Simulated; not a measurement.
# C4H6CrS4 at 2 levels of theory: results, times and hardware

C4H6CrS4 has 15 atoms, and is taken here with a charge of +1 and with spin multiplicity 4, which need not be its ground state. A run at the B2PLYP/def2-TZVP level (353 basis functions) took 26 s, on 8 threads of an Intel Xeon 6975P-C (Granite Rapids).

Neighbour distances: Cr–S 2.23 to 2.38 Å, C–S 1.63 to 1.81 Å, C–C 1.46 to 1.48 Å, C–H 1.10 to 1.11 Å. Single points, run with an electronic-structure code. Settings: def2-TZVP (353 functions); unrestricted.
- PBE0-D4: 29 s on 8 threads of an AMD EPYC 7R43 (Zen 3); energy −2792.28499 hartree
- B2PLYP (29 frozen orbitals): 26 s on 8 threads of an Intel Xeon 6975P-C (Granite Rapids); energy −2792.36376 hartree

No cost ratio is given, since the runs differ in hardware. ⟨S²⟩ of the unrestricted determinant reaches 3.95, against 3.75 for a pure spin state.

The B2PLYP run was launched with `dft run input.yaml --threads 8 --pin off --max-ram 27840MiB --events-out events.jsonl --progress --plain --runs-dir runs`.

Times are wall-clock times, each measured once on a shared host, where other jobs can slow it. The times of the program are those of a development build of December 2026. Unless noted, its times include a search for a lower state from other starts. The results hold for the settings shown, and need not be converged.
